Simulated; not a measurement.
# Timings for Ga3Al2As5: LDA and r²SCAN

The system is an interface cell of composition Ga3Al2As5. A relaxation of the atoms and part of the cell at the r²SCAN level (10 atoms, 9×9×2 k mesh) took 10 min, on 8 threads of an Intel Xeon at 2.7 GHz.

Starting cell: 10 atoms, edges of 4.007, 4.007 and 14.795 Å, angles of 90°, 90° and 120°. Relaxation of the atoms and part of the cell, run with an electronic-structure code. Further output: populations and fields on a grid. Settings: plane waves to 500 eV with PAW; a 9×9×2 k mesh; no spin polarisation. r²SCAN took 10 min on 8 threads of an Intel Xeon at 2.7 GHz. Result: gap 0.18 eV.

Another structure of this composition, at the start: 10 atoms, edges of 3.962, 3.962 and 14.719 Å, angles of 90°, 90° and 120°. Relaxation of the atoms and part of the cell, computed with an electronic-structure code. Further output: populations and fields on a grid. Settings: plane waves to 420 eV with PAW; a 9×9×2 k mesh; no spin polarisation. LDA took 8.8 min on 4 threads of an Arm Neoverse V2. Result: no gap.

The r²SCAN run was launched with `dft run input.yaml --threads 8 --pin off --max-ram 20480MiB --backend cpu --events-out ev --progress --plain --runs-dir out`.

Each time is the wall time of a single run on a shared host, where other jobs can slow it. The times of the program are those of a development build of December 2026. Gaps lie between the cell's highest filled and lowest empty level on the k mesh. Results belong to these settings; their convergence is not shown here.
